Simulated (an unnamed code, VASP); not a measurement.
# How long does r²SCAN take for La12O15?

The system is a slab of composition La12O15. A run at the r²SCAN+rVV10 level (27 atoms, 9×9×1 k mesh) finished in 19 s in the unnamed code, on one NVIDIA H100 GPU and 4 threads of an AMD EPYC 7R13 (Zen 3).

Cell: 27 atoms, edges of 6.790, 6.790 and 28.187 Å, angles of 90°, 90° and 120°. Single point with forces, run with the unnamed code. Settings: plane waves to 500 eV with PAW (an earlier set); a 9×9×1 k mesh; no spin polarisation. r²SCAN+rVV10 took 19 s on one NVIDIA H100 GPU and 4 threads of an AMD EPYC 7R13 (Zen 3). Result: no gap, largest force 0.332 eV/Å.

Another structure of this composition: 27 atoms, edges of 6.846, 6.846 and 28.282 Å, angles of 90°, 90° and 120°. Single point with forces and stress, run with VASP 6.6.1. Settings: plane waves to 520 eV with PAW (La, O); a 6×6×1 k mesh; no spin polarisation; PBE. Result: no gap, largest force 0.027 eV/Å.

Each time is the wall time of a single run on a shared host, where other jobs can slow it. Other jobs may have used the GPU too. The times of the unnamed code are those of a development build of December 2026. The results hold for the settings shown, and need not be converged.
